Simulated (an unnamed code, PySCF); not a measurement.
# C3H5NOSi at 3 levels of theory: results, times and hardware

C3H5NOSi (SMILES [SiH3]c1ccno1) has 11 atoms, and is taken here as neutral and with spin multiplicity 1.

Neighbour distances include: Si–C 1.88 Å, N–O 1.35 Å, C–O 1.34 Å, C–N 1.30 Å. Single points, computed with the unnamed code. Each run used 2 threads of an Arm Neoverse V1.
- r²SCAN-D4 (def2-SVP, 113 functions; no search from other starts): 2.2 s; energy −536.29288 hartree
- HF (STO-3G, 39 functions): 0.20 s; energy −528.28098 hartree

No ratio is drawn from the two times, since the runs differ in settings.

Neighbour distances include: Si–C 1.88 Å, N–O 1.35 Å, C–O 1.34 Å, C–N 1.30 Å. NMR calculation with field gradients and fields on a grid, computed with PySCF 2.14.0 (with in-house routines). Settings: pcSseg-1 (134 functions); density fitting; PBE0. Result: mean C shielding 37.7 ppm, mean H shielding 25.93 ppm, HOMO–LUMO gap 6.93 eV.

The r²SCAN-D4/def2-SVP run was launched with `dft run input.yaml --threads 2 --pin off --max-ram 4350MiB --events-out events.jsonl --progress --plain --runs-dir runs`.

Each time is the wall time of a single run on a shared host, where other jobs can slow it. The times of the unnamed code are those of a development build of December 2026. Unless noted, its times include a search for a lower state from other starts. The results hold for the settings shown, and need not be converged.
